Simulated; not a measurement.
# What r²SCAN and CCSD(T) cost for CCl2Sn

CCl2Sn (SMILES Cl[C]#[Sn][Cl]) has 4 atoms, and is taken here as neutral and with spin multiplicity 1. A run at the CCSD(T)/def2-TZVPP level (165 basis functions) finished in 1.7 min, on 2 threads of an Intel Xeon at 2.5 GHz (Skylake/Cascade Lake). Every run below took under five minutes.

Neighbour distances: Sn–Cl 2.38 Å, Sn–C 2.08 Å, C–Cl 1.61 Å. Single points, computed with an electronic-structure code. Hardware for each run: 2 threads of an Intel Xeon at 2.5 GHz (Skylake/Cascade Lake).
- r²SCAN-D4 (def2-SVP, 76 functions; no search from other starts; core potential): 4.8 s; energy −1172.40180 hartree
- HF (STO-3G, 50 functions): 5.2 s; energy −6909.74645 hartree

No cost ratio is given, since the runs differ in settings. A busy host probably lengthened the run of HF/STO-3G.

Another geometry was used too. Neighbour distances: Sn–Cl 2.44 Å, Sn–C 2.09 Å, C–Cl 1.67 Å. Single point, run with an electronic-structure code. Settings: def2-TZVPP (165 functions); core potential. CCSD(T) (15 frozen orbitals) took 1.7 min on 2 threads of an Intel Xeon at 2.5 GHz (Skylake/Cascade Lake). Result: energy −1171.06436 hartree, correlation energy −0.89158 hartree.

The CCSD(T)/def2-TZVPP run was launched with `dft run input.yaml --threads 2 --pin off --max-ram 4350MiB --events-out events.jsonl --progress --plain --runs-dir runs`.

Times are wall-clock times, each measured once on a shared host, where other jobs can slow it. The times of the program are those of a development build of December 2026. Unless noted, its times include a search for a lower state from other starts. Results belong to these settings; their convergence is not shown here.
